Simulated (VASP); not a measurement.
SeI: results and run times by method

The system is a crystal of composition SeI. A run at the r²SCAN level (2 atoms, 9×9×9 k mesh) took 73 s in VASP, with 1 MPI rank on an Intel Xeon Platinum 8375C (Ice Lake). Every run below took under five minutes.

Cell: 2 atoms, space group Fm-3m, edges of 4.358 Å, angles of 60°, 29.27 Å³ per atom. Single point, run with VASP 6.6.1. Settings: plane waves to 550 eV with PAW (I, Se); a 9×9×9 k mesh; no spin polarisation. r²SCAN took 73 s with 1 MPI rank on an Intel Xeon Platinum 8375C (Ice Lake). Result: no gap, pressure 1.1 GPa.

The time of r²SCAN includes a first step with PBE, which took 18 s.

Another cell: 2 atoms, space group Fm-3m, edges of 4.603 Å, angles of 60°, 34.49 Å³ per atom. Single point, computed with VASP 6.6.1. Settings: plane waves to 500 eV with PAW (I, Se); a 5×5×5 k mesh; no spin polarisation. PBE took 13 s with 1 MPI rank on an AMD EPYC 7R13 (Zen 3). Result: no gap, pressure −3.9 GPa.

A busy host probably lengthened the run of PBE.

Each step of the r²SCAN run was launched with:
    mpirun -np 1 vasp_std > vasp.out

Times are wall-clock times, each measured once on a host shared with other jobs, which makes it rough. The results hold for the settings shown, and need not be converged.
